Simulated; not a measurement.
# CHGaO at 11 levels of theory: results, times and hardware

CHGaO has 4 atoms, and is taken here with a charge of +1 and with spin multiplicity 2. A run at the CCSDT(Q)/cc-pVDZ level (60 basis functions) needed 61 s, on 1 thread of an Arm Neoverse V1.

Neighbour distances: Ga–C 1.93 Å, C–O 1.15 Å, Ga–H 1.56 Å. Single points, run with an electronic-structure code. Settings: cc-pVDZ (60 functions); unrestricted. Each run used 1 thread of an Arm Neoverse V1.

| Method | Energy (hartree) | Correlation energy (hartree) | Wall time | Notes |
| --- | --- | --- | --- | --- |
| PBE | −2037.99172 | – | 3.6 s |  |
| r²SCAN | −2038.33330 | – | 10 s |  |
| HF | −2036.22469 | – | 1.9 s |  |
| B3LYP | −2038.45463 | – | 3.0 s |  |
| HSE06 | −2038.01915 | – | 3.2 s |  |
| ωB97M-V | −2038.27258 | – | 12 s |  |
| B2PLYP | −2037.89641 | – | 4.5 s | 16 frozen orbitals |
| MP2 | −2036.56444 | −0.33975 | 2.4 s | 16 frozen orbitals |
| RPA@PBE | −2036.72312 | −0.54271 | 6.5 s | 16 frozen orbitals |
| CCSD(T) | −2036.59098 | −0.36629 | 9.5 s | 16 frozen orbitals |
| CCSDT(Q) | −2036.59336 | −0.36867 | 61 s | 16 frozen orbitals |

No ratio to PBE is drawn for the higher levels, because of searches for a lower state. CCSDT(Q) lies 2.38 millihartree below CCSD(T).

The CCSDT(Q) run was launched with `dft run in.yaml --threads 1 --pin off --events-out ev --progress --plain --max-ram 2393MiB`.

Times are wall-clock times, each measured once on a host shared with other jobs, which makes it rough. The times of the program are those of a development build of December 2026. Unless noted, its times include a search for a lower state from other starts. Results belong to these settings; their convergence is not shown here.
